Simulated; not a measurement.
# Ba8Hf8SeO23: results and run times by method

The system is a supercell of composition Ba8Hf8SeO23 with a charge of −1 per cell. A run at the HSE06 level (40 atoms, 1×1×1 shifted k mesh) needed 21 s, on one NVIDIA GB200 GPU and 8 threads of an Arm Neoverse V2. Every run below took under a minute.

Cell: 40 atoms, edges of 8.315 Å, angles of 90°, 14.37 Å³ per atom. Single point with forces, populations and analysis of states, run with an electronic-structure code. Settings: plane waves to 420 eV with PAW; a 1×1×1 shifted k mesh; spin-polarised; symmetry off. HSE06 took 21 s on one NVIDIA GB200 GPU and 8 threads of an Arm Neoverse V2. Result: gap 0.51 eV, largest force 0.247 eV/Å, net moment 1.00 μB.

At one k point in this cell, the results of HSE06 may be off.

Starting cell: 40 atoms, edges of 8.315 Å, angles of 90°, 14.37 Å³ per atom. Its atoms' positions may differ from those above. Relaxation of the atoms, computed with an electronic-structure code. Further output: populations. Settings: plane waves to 420 eV with PAW; a 1×1×1 shifted k mesh; spin-polarised; symmetry off. PBEsol took 13 s on one NVIDIA GB200 GPU and 8 threads of an Arm Neoverse V2. Result: gap 0.12 eV, net moment 0.99 μB.

The HSE06 run was launched with `dft run in.yaml --threads 8 --pin off --max-ram 118750MiB --runs-dir r --events-out ev --progress --plain --backend cuda --devices 0, --max-vram 170GiB`.

Times are wall-clock times, each measured once on a host shared with other jobs, which makes it rough. Other jobs may have used the GPU too. The program was a development build of December 2026, and later builds may differ in speed. With spin, its times can include a search for a lower state. Gaps lie between the cell's highest filled and lowest empty level on the k mesh. The 1×1×1 mesh is coarse, and a denser one would cost more. Results belong to these settings; their convergence is not shown here.
